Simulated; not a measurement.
# Timings for Cu2Al: PBE, CCSD(T) and more

Cu2Al has 3 atoms, and is taken here with a charge of +1 and with spin multiplicity 3, which need not be its ground state. A run at the CCSD(T)/def2-TZVPP level (170 basis functions) took 25 s, on 2 threads of an Arm Neoverse V2, building on an earlier run. Every run below took under a minute.

Neighbour distances: Cu–Cu 2.53 Å, Cu–Al 2.38 Å. Single points, computed with an electronic-structure code. Settings: unrestricted; no search from other starts; started from an earlier run. Each one ran with 2 threads of an Arm Neoverse V2.

| Method | Basis | Energy (hartree) | Correlation energy (hartree) | Wall time | Notes |
| --- | --- | --- | --- | --- | --- |
| BLYP-D4 | def2-TZVP (127 functions) | −3523.44102 | – | 4.0 s |  |
| PBE-D4 | def2-TZVP (127 functions) | −3522.61201 | – | 2.9 s |  |
| B97M-V | def2-TZVP (127 functions) | −3522.47797 | – | 11 s |  |
| r²SCAN-D4 | def2-TZVP (127 functions) | −3523.16611 | – | 8.5 s |  |
| HF | def2-TZVP (127 functions) | −3519.55777 | – | 2.4 s |  |
| HSE06-D4 | def2-TZVP (127 functions) | −3522.60642 | – | 4.4 s |  |
| r²SCAN0-D4 | def2-TZVP (127 functions) | −3523.05098 | – | 9.0 s |  |
| r²SCANh-D4 | def2-TZVP (127 functions) | −3523.11842 | – | 8.5 s |  |
| MP2 | def2-TZVP (127 functions) | −3520.43733 | −0.87956 | 2.6 s | 23 frozen orbitals |
| RPA@PBE | def2-TZVP (127 functions) | −3520.58150 | −1.14163 | 4.4 s | 23 frozen orbitals |
| CCSD(T) | def2-TZVPP (170 functions) | −3520.51934 | −0.96057 | 25 s | 23 frozen orbitals |

No ratio to PBE-D4/def2-TZVP is drawn for the higher levels, because of different settings or a start from an earlier run.

The CCSD(T)/def2-TZVPP run was launched with `dft run in.yaml --threads 2 --pin off --events-out ev --progress --plain --max-ram 4352MiB`.

Each time is the wall time of a single run on a host shared with other jobs, which makes it rough. The program was a development build of December 2026, and later builds may differ in speed. Results belong to these settings; their convergence is not shown here.
